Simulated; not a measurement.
Timings for Mg2SeO: PBE, HSE06 and more

The system is a crystal of composition Mg2SeO. A run at the HSE06 level (4 atoms, 4×4×4 k mesh) took 20 s, on 4 threads of an Arm Neoverse N1. Every run below took under a minute.

Cell: 4 atoms, space group R-3m, edges of 6.014 Å, angles of 33.3°, 14.61 Å³ per atom. Single points with forces and stress, computed with an electronic-structure code. Settings: no spin polarisation.

Method  Basis        k mesh  Gap (eV)  Pressure (GPa)  Largest force (eV/Å)  Wall time  Hardware                    Notes
PBE     PAW, 420 eV  8×8×8   none      2.5             0.080                 2.6 s      2 threads, Arm Neoverse V2  also bands on a path
r²SCAN  PAW, 500 eV  6×6×6   0.26      0.0             0.001                 5.4 s      4 threads, Arm Neoverse N1  also fields on a grid
HSE06   PAW, 420 eV  4×4×4   0.56      0.0             0.044                 20 s       4 threads, Arm Neoverse N1

No ratio to PBE is drawn for r²SCAN or HSE06, since the runs differ in hardware and settings.

The HSE06 run was launched with:
    dft run input.yaml --threads 4 --pin off --max-ram 3686MiB --backend cpu --events-out ev --progress --plain --runs-dir out

Times are wall-clock times, each measured once on a shared host, where other jobs can slow it. The program was a development build of December 2026, and later builds may differ in speed. Gaps are read on the k mesh, which can miss the band edges. The results hold for the settings shown, and need not be converged.
